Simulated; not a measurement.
# The cost of calculations on GeSiH2

GeSiH2 has 4 atoms, and is taken here as neutral and with spin multiplicity 5, which need not be its ground state. A run at the CCSDT(Q)/cc-pVDZ level (55 basis functions) needed 16 s, on 1 thread of an Arm Neoverse V1.

Neighbour distances: Ge–Si 2.33 Å, Ge–H 1.55 Å. Single points, computed with an electronic-structure code. Hardware for each run: 1 thread of an Arm Neoverse V1.

| Method | Basis | Energy (hartree) | Correlation energy (hartree) | Wall time | Notes |
| --- | --- | --- | --- | --- | --- |
| PBE | cc-pVDZ (55 functions) | −2367.00029 | – | 1.9 s | unrestricted |
| B97M-V | cc-pVDZ (55 functions) | −2366.99807 | – | 7.0 s | unrestricted |
| r²SCAN | cc-pVDZ (55 functions) | −2367.43478 | – | 4.3 s | unrestricted |
| HF | cc-pVDZ (55 functions) | −2365.28664 | – | 0.90 s | unrestricted |
| B3LYP | cc-pVDZ (55 functions) | −2367.52562 | – | 2.5 s | unrestricted |
| PBE0 | cc-pVDZ (55 functions) | −2367.08612 | – | 2.5 s | unrestricted |
| ωB97M-V | cc-pVDZ (55 functions) | −2367.31544 | – | 11 s | unrestricted |
| B2PLYP | cc-pVDZ (55 functions) | −2366.91396 | – | 2.8 s | 19 frozen orbitals; unrestricted |
| RPA@PBE | cc-pVDZ (55 functions) | −2365.53501 | −0.27855 | 2.6 s | 19 frozen orbitals; unrestricted |
| SC-NEVPT2(4,7) | cc-pVDZ (55 functions) | −2365.41000 | – | 6.5 s | frozen core; restricted open-shell; also forces |
| CCSD(T) | cc-pVDZ (55 functions) | −2365.45007 | −0.16343 | 2.8 s | 19 frozen orbitals; unrestricted |
| CCSDT | STO-3G (29 functions) | −2338.37684 | −0.05276 | 1.1 s | 19 frozen orbitals; unrestricted; density fitting |
| CCSDT(Q) | cc-pVDZ (55 functions) | −2365.45153 | −0.16489 | 16 s | 19 frozen orbitals; unrestricted |

No ratio to PBE/cc-pVDZ is drawn for the higher levels, because of different settings or searches for a lower state. CCSDT(Q)/cc-pVDZ lies 1.46 millihartree below CCSD(T)/cc-pVDZ.

The CCSDT(Q)/cc-pVDZ run was launched with `dft run in.yaml --threads 1 --pin off --events-out ev --progress --plain --max-ram 2393MiB`.

Each time is the wall time of a single run on a host shared with other jobs, which makes it rough. The program was a development build of December 2026, and later builds may differ in speed. Unless noted, its times include a search for a lower state from other starts. The results hold for the settings shown, and need not be converged.
